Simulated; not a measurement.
# What PBE and CCSD(T) cost for C2Zr2

C2Zr2 has 4 atoms, and is taken here as neutral and with spin multiplicity 1. A run at the CCSD(T)/def2-TZVPP level (174 basis functions) took 70 s, on 4 threads of an Arm Neoverse V1, building on an earlier run. Every run below took under five minutes.

Neighbour distances: Zr–Zr 2.51 Å, Zr–C 2.09 to 2.16 Å, C–C 1.30 Å. Single points, computed with an electronic-structure code. Settings: no search from other starts; core potential; started from an earlier run. Hardware for each run: 4 threads of an Arm Neoverse V1.

| Method | Basis | Energy (hartree) | Correlation energy (hartree) | HOMO–LUMO gap (eV) | Dipole (D) | Wall time | Notes |
| --- | --- | --- | --- | --- | --- | --- | --- |
| PBE-D4 | def2-TZVP (142 functions) | −170.08856 | – | 0.63 | – | 1.6 s |  |
| revPBE-D4 | def2-TZVP (142 functions) | −170.22828 | – | 0.69 | – | 1.6 s |  |
| r²SCAN-D4 | def2-TZVP (142 functions) | −170.13535 | – | 0.97 | – | 3.4 s |  |
| HF | def2-TZVP (142 functions) | −168.56755 | – | 5.65 | 4.91 | 1.5 s | also forces |
| CAM-B3LYP-D4 | def2-TZVP (142 functions) | −169.97986 | – | 4.21 | – | 3.3 s |  |
| PBE0-D4 | def2-TZVP (142 functions) | −170.01855 | – | 2.43 | – | 2.0 s |  |
| ωB97M-V | def2-TZVP (142 functions) | −169.92296 | – | 5.51 | – | 24 s |  |
| PBE-QIDH | def2-TZVP (142 functions) | −169.86054 | – | – | – | 4.0 s | 2 frozen orbitals |
| MP2 | def2-TZVP (142 functions) | −169.54356 | −0.97601 | – | – | 1.6 s | 2 frozen orbitals |
| RPA@PBE | def2-TZVP (142 functions) | −169.87205 | −1.36032 | – | – | 3.4 s | 2 frozen orbitals |
| CCSD(T) | def2-TZVPP (174 functions) | −169.64145 | −1.07099 | – | – | 70 s | 2 frozen orbitals |

No ratio to PBE-D4/def2-TZVP is drawn for the higher levels, because of different settings or a start from an earlier run.

The CCSD(T)/def2-TZVPP run was launched with `dft run in.yaml --threads 4 --pin off --events-out ev --progress --plain --max-ram 3916MiB`.

Times are wall-clock times, each measured once on a shared host, where other jobs can slow it. The program was a development build of December 2026, and later builds may differ in speed. Results belong to these settings; their convergence is not shown here.
